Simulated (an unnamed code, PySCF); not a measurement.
# What r²SCAN cost for C3H4ClFO

C3H4ClFO (SMILES FCOC=CCl) has 10 atoms, and is taken here as neutral and with spin multiplicity 1.

Neighbour distances include: C–Cl 1.72 Å, C–F 1.35 Å, C–O 1.35 to 1.39 Å, C–C 1.33 Å. Single points, run with the unnamed code. Hardware for each run: 2 threads of an AMD EPYC 7R43 (Zen 3).
- r²SCAN-D4 (def2-SVP, 108 functions; no search from other starts): 1.9 s; energy −751.40047 hartree
- HF (STO-3G, 38 functions): 0.26 s; energy −740.94436 hartree

No ratio is drawn from the two times, since the runs differ in settings.

Another geometry was used too. Neighbour distances include: C–Cl 1.71 Å, C–F 1.37 Å, C–O 1.37 Å, C–C 1.32 Å. NMR calculation, computed with PySCF 2.14.0 (with in-house routines). Settings: pcSseg-1 (129 functions); density fitting; continuum solvent, methanol; B3LYP. Result: mean C shielding 53.8 ppm, mean H shielding 25.49 ppm, HOMO–LUMO gap 6.62 eV.

The r²SCAN-D4/def2-SVP run was launched with `dft run input.yaml --threads 2 --pin off --max-ram 4350MiB --events-out events.jsonl --progress --plain --runs-dir runs`.

Each time is the wall time of a single run on a host shared with other jobs, which makes it rough. The times of the unnamed code are those of a development build of December 2026. Unless noted, its times include a search for a lower state from other starts. Results belong to these settings; their convergence is not shown here.
